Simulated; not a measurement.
# How long does r²SCAN take for C5H6GeN2?

C5H6GeN2 (SMILES C#Cc1n[c]([GeH3])c[nH]1) has 14 atoms, and is taken here as neutral and with spin multiplicity 1. A run at the r²SCAN-D4/def2-SVP level (160 basis functions) finished in 8.4 s, on 2 threads of an Intel Xeon at 2.5 GHz (Skylake/Cascade Lake). Every run below took under ten seconds.

Neighbour distances include: Ge–C 1.93 Å, C–N 1.31 to 1.37 Å, C–C 1.20 to 1.41 Å, Ge–H 1.49 to 1.50 Å. Single points, computed with an electronic-structure code. Each run used 2 threads of an Intel Xeon at 2.5 GHz (Skylake/Cascade Lake).
- r²SCAN-D4 (def2-SVP, 160 functions; no search from other starts): 8.4 s; energy −2379.90256 hartree, HOMO–LUMO gap 4.43 eV
- HF (STO-3G, 59 functions): 2.3 s; energy −2349.66615 hartree

No ratio is drawn from the two times, since the runs differ in settings.

The r²SCAN-D4/def2-SVP run was launched with `dft run input.yaml --threads 2 --pin off --max-ram 5220MiB --events-out events.jsonl --progress --plain --runs-dir runs`.

Each time is the wall time of a single run on a shared host, where other jobs can slow it. The program was a development build of December 2026, and later builds may differ in speed. Unless noted, its times include a search for a lower state from other starts. The results hold for the settings shown, and need not be converged.
